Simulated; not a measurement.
# AlH2OF2: results and run times by method

AlH2OF2 has 6 atoms, and is taken here with a charge of +1 and with spin multiplicity 1. A run at the CCSD(T)/def2-TZVPP level (163 basis functions) took 28 s, on 2 threads of an Arm Neoverse V1. Every run below took under a minute.

Neighbour distances: Al–F 1.60 Å, Al–O 1.82 Å, O–H 0.97 Å. Single points, computed with an electronic-structure code. Settings: def2-TZVPP (163 functions). Hardware for each run: 2 threads of an Arm Neoverse V1.
- PBE-D4: 1.4 s; energy −518.17124 hartree
- r²SCAN-D4: 2.6 s; energy −518.43704 hartree
- B3LYP-D4: 1.8 s; energy −518.60570 hartree
- PBE0-D4: 1.8 s; energy −518.19363 hartree, HOMO–LUMO gap 10.27 eV
- ωB97M-V: 6.0 s; energy −518.49573 hartree
- CCSD(T) (8 frozen orbitals): 28 s; energy −517.72898 hartree, correlation energy −0.83843 hartree

At the same numerical settings on the same kind of machine, r²SCAN-D4 took about 1.9 times as long as PBE-D4, ωB97M-V about 4.3 times and CCSD(T) about 20 times.

The CCSD(T) run was launched with `dft run in.yaml --threads 2 --pin off --events-out ev --progress --plain --max-ram 4352MiB`.

Times are wall-clock times, each measured once on a shared host, where other jobs can slow it. The program was a development build of December 2026, and later builds may differ in speed. Unless noted, its times include a search for a lower state from other starts. The results hold for the settings shown, and need not be converged.
